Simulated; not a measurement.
# The cost of calculations on GaSi2H3

GaSi2H3 has 6 atoms, and is taken here as neutral and with spin multiplicity 1. A run at the r²SCAN-D4/def2-SVP level (83 basis functions) took 4.5 s, on 1 thread of an AMD EPYC (Zen 3). Every run below took under ten seconds.

Neighbour distances: Ga–Si 2.60 Å, Si–Si 2.27 Å, Si–H 1.52 Å. No bond of normal length joins GaSi2H, H and H, which come within 2.11 Å. Single points, computed with an electronic-structure code. Hardware for each run: 1 thread of an AMD EPYC (Zen 3).

| Method | Basis | Energy (hartree) | HOMO–LUMO gap (eV) | Wall time | Notes |
| --- | --- | --- | --- | --- | --- |
| r²SCAN-D4 | def2-SVP (83 functions) | −2504.98979 | 1.51 | 4.5 s | no search from other starts |
| HF | STO-3G (39 functions) | −2473.46934 | – | 5.4 s |  |

No cost ratio is given, since the runs differ in settings.

The r²SCAN-D4/def2-SVP run was launched with `dft run input.yaml --threads 1 --pin off --max-ram 2610MiB --events-out events.jsonl --progress --plain --runs-dir runs`.

Times are wall-clock times, each measured once on a shared host, where other jobs can slow it. The program was a development build of December 2026, and later builds may differ in speed. Unless noted, its times include a search for a lower state from other starts. Results belong to these settings; their convergence is not shown here.
